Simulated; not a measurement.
The cost of calculations on C5H9N2P

C5H9N2P (SMILES CCCn1cpcn1) has 17 atoms, and is taken here as neutral and with spin multiplicity 1. A run at the CCSD(T)/def2-SVP level (161 basis functions) needed 56 s, on 4 threads of an Arm Neoverse V1. Every run below took under a minute.

Neighbour distances include: C–P 1.73 to 1.77 Å, N–N 1.33 Å, C–N 1.32 to 1.45 Å, C–C 1.52 Å. Single points, computed with an electronic-structure code. Each one ran with 4 threads of an Arm Neoverse V1.

Method   Basis                       Energy (hartree)  Correlation energy (hartree)  Wall time  Notes
MP2      def2-TZVPP (385 functions)  −645.70109        −1.39778                      15 s       12 frozen orbitals
CCSD(T)  def2-SVP (161 functions)    −645.09747        −1.24910                      56 s       12 frozen orbitals

No ratio is drawn from the two times, since the runs differ in settings.

Another geometry was used too. Neighbour distances include: C–P 1.72 to 1.76 Å, N–N 1.32 Å, C–N 1.31 to 1.44 Å, C–C 1.52 to 1.53 Å. Single point, computed with an electronic-structure code. Settings: def2-SVP (161 functions); no search from other starts. r²SCAN-D4 took 2.8 s on 4 threads of an Arm Neoverse V1. Result: energy −646.25611 hartree.

The CCSD(T)/def2-SVP run was launched with:
    dft run input.yaml --threads 4 --pin off --max-ram 7830MiB --events-out events.jsonl --progress --plain --runs-dir runs

Times are wall-clock times, each measured once on a host shared with other jobs, which makes it rough. The times of the program are those of a development build of December 2026. Unless noted, its times include a search for a lower state from other starts. The results hold for the settings shown, and need not be converged.
